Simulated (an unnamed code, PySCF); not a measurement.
# The cost of calculations on C5H7

C5H7 (SMILES CC1=C[CH]C1) has 12 atoms, and is taken here as neutral and with spin multiplicity 2.

Neighbour distances: C–C 1.38 to 1.52 Å, C–H 1.07 to 1.09 Å. Single points, run with the unnamed code. Settings: unrestricted. Hardware for each run: 2 threads of an AMD EPYC 7R43 (Zen 3).
- r²SCAN-D4 (def2-SVP, 105 functions; no search from other starts): 6.3 s; energy −194.37903 hartree
- HF (STO-3G, 32 functions): 0.49 s; energy −191.01387 hartree

No ratio is drawn from the two times, since the runs differ in settings. ⟨S²⟩ of the unrestricted determinant reaches 1.08, against 0.75 for a pure spin state.

Another geometry was used too. Neighbour distances: C–C 1.40 to 1.53 Å, C–H 1.09 to 1.11 Å. Single point, run with PySCF 2.14.0 (with in-house routines). Settings: def2-TZVP (197 functions); unrestricted; density fitting; M06-2X. Result: energy −194.61055 hartree, dipole 0.56 D.

The r²SCAN-D4/def2-SVP run was launched with `dft run input.yaml --threads 2 --pin off --max-ram 4350MiB --events-out events.jsonl --progress --plain --runs-dir runs`.

Times are wall-clock times, each measured once on a host shared with other jobs, which makes it rough. The times of the unnamed code are those of a development build of December 2026. Unless noted, its times include a search for a lower state from other starts. Results belong to these settings; their convergence is not shown here.
